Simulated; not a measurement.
# How long does r²SCAN take for C2H6NNa?

C2H6NNa has 10 atoms, and is taken here with a charge of +1 and with spin multiplicity 2. A run at the r²SCAN-D4/def2-SVP level (87 basis functions) took 5.7 s, on 2 threads of an Intel Xeon at 2.5 GHz (Skylake/Cascade Lake).

Neighbour distances include: Na–C 2.94 Å, C–N 1.33 Å, C–C 1.31 Å, N–H 1.01 Å. No bond of normal length joins C2H4NNa, H and H, which come within 0.81 Å. Single points, computed with an electronic-structure code. Settings: unrestricted. Hardware for each run: 2 threads of an Intel Xeon at 2.5 GHz (Skylake/Cascade Lake).

| Method | Basis | Energy (hartree) | Wall time | Notes |
| --- | --- | --- | --- | --- |
| r²SCAN-D4 | def2-SVP (87 functions) | −296.28754 | 5.7 s | no search from other starts |
| HF | STO-3G (30 functions) | −291.64900 | 1.2 s |  |

No cost ratio is given, since the runs differ in settings. ⟨S²⟩ of the unrestricted determinant reaches 1.04, against 0.75 for a pure spin state.

The r²SCAN-D4/def2-SVP run was launched with `dft run input.yaml --threads 2 --pin off --max-ram 4350MiB --events-out events.jsonl --progress --plain --runs-dir runs`.

Times are wall-clock times, each measured once on a shared host, where other jobs can slow it. The program was a development build of December 2026, and later builds may differ in speed. Unless noted, its times include a search for a lower state from other starts. Results belong to these settings; their convergence is not shown here.
